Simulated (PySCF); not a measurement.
# C2H3BF2Ge: results and run times by method

C2H3BF2Ge (SMILES C#[C][GeH2][B](F)F) has 9 atoms, and is taken here as neutral and with spin multiplicity 1. An NMR calculation at the PBE0/pcSseg-1 level (141 basis functions) needed 24 s in PySCF, on 1 thread of an Arm Neoverse N1. Every run below took under five minutes.

Neighbour distances include: Ge–C 1.90 Å, B–Ge 2.08 Å, B–F 1.32 Å, C–C 1.22 Å. NMR calculations, run with PySCF 2.14.0 (with in-house routines). Settings: density fitting. Each run used 1 thread of an Arm Neoverse N1.

| Method | Basis | Mean C shielding (ppm) | Mean H shielding (ppm) | HOMO–LUMO gap (eV) | Wall time | Notes |
| --- | --- | --- | --- | --- | --- | --- |
| PBE0 | pcSseg-1 (141 functions) | 90.7 | 27.60 | 7.04 | 24 s | continuum solvent, chloroform; also field gradients |
| ωB97X-D | pcSseg-2 (285 functions) | 88.8 | 27.93 | 10.61 | 93 s |  |

No cost ratio is given, since the runs differ in settings.

Each time is the wall time of a single run on a host shared with other jobs, which makes it rough. The results hold for the settings shown, and need not be converged.
